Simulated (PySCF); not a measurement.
How long does B3LYP take for C4H12GeO2Si?

C4H12GeO2Si (SMILES C=C[SiH](O)C[CH2][GeH2][OH]) has 20 atoms, and is taken here as neutral and with spin multiplicity 1. A run at the B3LYP/def2-SVP level (194 basis functions) finished in 28 s in PySCF, on 1 thread of an Arm Neoverse N1. Every run below took under a minute.

Neighbour distances include: Ge–O 1.75 Å, Ge–C 1.97 Å, Si–O 1.63 Å, Si–C 1.89 to 1.90 Å. NMR calculation, computed with PySCF 2.14.0 (with in-house routines). Settings: 6-31G* (158 functions); density fitting. WP04 took 42 s on 1 thread of an Arm Neoverse N1. Result: mean C shielding 117.3 ppm, mean H shielding 29.52 ppm, HOMO–LUMO gap 6.48 eV.

The geometry is the same as above. Single point, computed with PySCF 2.14.0 (with in-house routines). Settings: def2-SVP (194 functions); density fitting. B3LYP took 28 s on 1 thread of an Arm Neoverse N1. Result: energy −2676.10903 hartree, HOMO–LUMO gap 6.84 eV, dipole 0.81 D.

Times are wall-clock times, each measured once on a shared host, where other jobs can slow it. The results hold for the settings shown, and need not be converged.
